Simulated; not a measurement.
# What PBE and PBE0 cost for C10H16CoN2O2S2

C10H16CoN2O2S2 has 33 atoms, and is taken here with a charge of +1 and with spin multiplicity 1. A run at the PBE0-D4/def2-TZVP level (649 basis functions) finished in 8.5 s, on one NVIDIA H100 GPU and 2 threads of an AMD EPYC 7R13 (Zen 3).

Neighbour distances include: Co–O 1.99 Å, Co–N 1.81 Å, C–S 1.61 Å, C–O 1.46 to 1.47 Å. Single points, computed with an electronic-structure code. Settings: def2-TZVP (649 functions); no search from other starts; density fitting. Each run used one NVIDIA H100 GPU and 2 threads of an AMD EPYC 7R13 (Zen 3).

| Method | Energy (hartree) | HOMO–LUMO gap (eV) | Wall time | Notes |
| --- | --- | --- | --- | --- |
| BLYP-D4 | −2829.80115 | – | 4.6 s | started from an earlier run |
| PBE-D4 | −2828.53996 | – | 11 s | started from an earlier run |
| B97M-V | −2829.30753 | 0.34 | 9.0 s | started from an earlier run |
| r²SCAN-D4 | −2829.44161 | 0.12 | 10 s | started from an earlier run |
| PBE0-D4 | −2828.57462 | 1.69 | 8.5 s |  |
| r²SCANh-D4 | −2829.35886 | 0.83 | 6.5 s | started from an earlier run |

No ratio to PBE-D4 is drawn for the higher levels, because of different settings or a start from an earlier run.

The PBE0-D4 run was launched with `dft run in.yaml --threads 2 --pin off --events-out ev --progress --plain --max-ram 32768MiB --backend cuda --devices 0, --max-vram 18GiB`.

Each time is the wall time of a single run on a host shared with other jobs, which makes it rough. Other jobs may have used the GPU too. The times of the program are those of a development build of December 2026. The results hold for the settings shown, and need not be converged.
